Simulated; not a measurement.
# The cost of calculations on Si3H2F

Si3H2F (SMILES F.[H].[Si][Si][Si]) has 6 atoms, and is taken here as neutral and with spin multiplicity 2. A run at the r²SCAN-D4/def2-SVP level (78 basis functions) finished in 10 s, on 1 thread of an Arm Neoverse V2. Every run below took under a minute.

Neighbour distances: Si–Si 2.20 to 2.21 Å, F–H 0.96 Å. No bond of normal length joins HF, Si3 and H, which come within 1.52 Å. Single points, run with an electronic-structure code. Settings: unrestricted. Each one ran with 1 thread of an Arm Neoverse V2.

| Method | Basis | Energy (hartree) | Wall time | Notes |
| --- | --- | --- | --- | --- |
| r²SCAN-D4 | def2-SVP (78 functions) | −968.83394 | 10 s | no search from other starts |
| HF | STO-3G (34 functions) | −955.64999 | 2.4 s |  |

No ratio is drawn from the two times, since the runs differ in settings. ⟨S²⟩ of the unrestricted determinant reaches 1.79, against 0.75 for a pure spin state.

The r²SCAN-D4/def2-SVP run was launched with `dft run input.yaml --threads 1 --pin off --max-ram 2610MiB --events-out events.jsonl --progress --plain --runs-dir runs`.

Times are wall-clock times, each measured once on a host shared with other jobs, which makes it rough. The times of the program are those of a development build of December 2026. Unless noted, its times include a search for a lower state from other starts. The results hold for the settings shown, and need not be converged.
